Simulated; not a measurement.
# How long does r²SCAN take for BSi2H?

BSi2H (SMILES B=[Si]=[Si]) has 4 atoms, and is taken here as neutral and with spin multiplicity 3, which need not be its ground state. A run at the r²SCAN-D4/def2-SVP level (55 basis functions) needed 16 s, on 1 thread of an Intel Xeon at 2.5 GHz (Skylake/Cascade Lake).

Neighbour distances: Si–Si 2.18 Å, B–Si 1.81 Å, B–H 1.16 Å. Single points, computed with an electronic-structure code. Settings: unrestricted. Hardware for each run: 1 thread of an Intel Xeon at 2.5 GHz (Skylake/Cascade Lake).
- r²SCAN-D4 (def2-SVP, 55 functions; no search from other starts): 16 s; energy −603.97164 hartree
- HF (STO-3G, 24 functions): 8.1 s; energy −595.88909 hartree

No cost ratio is given, since the runs differ in settings. ⟨S²⟩ of the unrestricted determinant reaches 2.42, against 2.00 for a pure spin state. A busy host probably lengthened the run of HF/STO-3G.

The r²SCAN-D4/def2-SVP run was launched with `dft run input.yaml --threads 1 --pin off --max-ram 2610MiB --events-out events.jsonl --progress --plain --runs-dir runs`.

Each time is the wall time of a single run on a shared host, where other jobs can slow it. The times of the program are those of a development build of December 2026. Unless noted, its times include a search for a lower state from other starts. Results belong to these settings; their convergence is not shown here.
